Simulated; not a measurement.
# Pt12 at 2 levels of theory: results, times and hardware

The system is an interface cell of composition Pt12. A relaxation of the atoms and part of the cell at the r²SCAN+rVV10 level (12 atoms, 24×24×4 k mesh) took 9.7 min, on 6 threads of an Intel Xeon at 2.5 GHz (Skylake/Cascade Lake). Every run below took under ten minutes.

Starting cell: 12 atoms, edges of 2.775, 2.775 and 27.192 Å, angles of 90°, 90° and 120°. Relaxation of the atoms and part of the cell, computed with an electronic-structure code. Settings: plane waves to 500 eV with PAW (an earlier set); a 24×24×4 k mesh; no spin polarisation. r²SCAN+rVV10 took 9.7 min on 6 threads of an Intel Xeon at 2.5 GHz (Skylake/Cascade Lake). Result: no gap.

Another structure of this composition, at the start: 12 atoms, edges of 2.807, 2.807 and 27.504 Å, angles of 90°, 90° and 120°. Relaxation of the atoms, run with an electronic-structure code. Further output: fields on a grid. Settings: plane waves to 420 eV with PAW (an earlier set); a 21×21×3 k mesh; no spin polarisation. PBE took 29 s on 4 threads of an AMD EPYC 9R45 (Zen 5). Result: no gap.

The r²SCAN+rVV10 run was launched with `dft run input.yaml --threads 6 --pin off --max-ram 18432MiB --backend cpu --events-out ev --progress --plain --runs-dir out`.

Times are wall-clock times, each measured once on a shared host, where other jobs can slow it. The times of the program are those of a development build of December 2026. Results belong to these settings; their convergence is not shown here.
